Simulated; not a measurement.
# Timings for C2H2NNa: HF and r²SCAN

C2H2NNa has 6 atoms, and is taken here as neutral and with spin multiplicity 1. A run at the r²SCAN-D4/def2-SVP level (67 basis functions) took 1.8 s, on 1 thread of an Arm Neoverse V1.

Neighbour distances: Na–N 2.17 Å, Na–C 2.36 to 2.38 Å, C–N 1.17 to 1.37 Å, C–H 1.09 Å. Single points, computed with an electronic-structure code. Each run used 1 thread of an Arm Neoverse V1.

| Method | Basis | Energy (hartree) | Wall time | Notes |
| --- | --- | --- | --- | --- |
| r²SCAN-D4 | def2-SVP (67 functions) | −294.12056 | 1.8 s | no search from other starts |
| HF | STO-3G (26 functions) | −289.46193 | 0.14 s |  |

No cost ratio is given, since the runs differ in settings.

The r²SCAN-D4/def2-SVP run was launched with `dft run input.yaml --threads 1 --pin off --max-ram 2610MiB --events-out events.jsonl --progress --plain --runs-dir runs`.

Each time is the wall time of a single run on a shared host, where other jobs can slow it. The program was a development build of December 2026, and later builds may differ in speed. Unless noted, its times include a search for a lower state from other starts. The results hold for the settings shown, and need not be converged.
